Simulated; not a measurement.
What r²SCAN and CCSD(T) cost for C4H5Cl3

C4H5Cl3 (SMILES CC(=CCl)C(Cl)Cl) has 12 atoms, and is taken here as neutral and with spin multiplicity 1. A run at the CCSD(T)/def2-SVP level (135 basis functions) needed 17 s, on 4 threads of an Arm Neoverse V2. Every run below took under a minute.

Neighbour distances: C–Cl 1.73 to 1.81 Å, C–C 1.35 to 1.50 Å, C–H 1.10 to 1.11 Å. Single points, computed with an electronic-structure code. Each one ran with 4 threads of an Arm Neoverse V2.

Method   Basis                       Energy (hartree)  Correlation energy (hartree)  Wall time  Notes
MP2      def2-TZVPP (320 functions)  −1534.17973       −1.23586                      8.4 s      19 frozen orbitals
CCSD(T)  def2-SVP (135 functions)    −1533.35126       −1.05436                      17 s       19 frozen orbitals

No ratio is drawn from the two times, since the runs differ in settings.

Another geometry was used too. Neighbour distances: C–Cl 1.71 to 1.79 Å, C–C 1.33 to 1.49 Å, C–H 1.08 to 1.09 Å. Single point, run with an electronic-structure code. Settings: def2-SVP (135 functions); no search from other starts. r²SCAN-D4 took 1.8 s on 4 threads of an Arm Neoverse V2. Result: energy −1535.28928 hartree.

The CCSD(T)/def2-SVP run was launched with:
    dft run input.yaml --threads 4 --pin off --max-ram 7830MiB --events-out events.jsonl --progress --plain --runs-dir runs

Each time is the wall time of a single run on a host shared with other jobs, which makes it rough. The times of the program are those of a development build of December 2026. Unless noted, its times include a search for a lower state from other starts. Results belong to these settings; their convergence is not shown here.
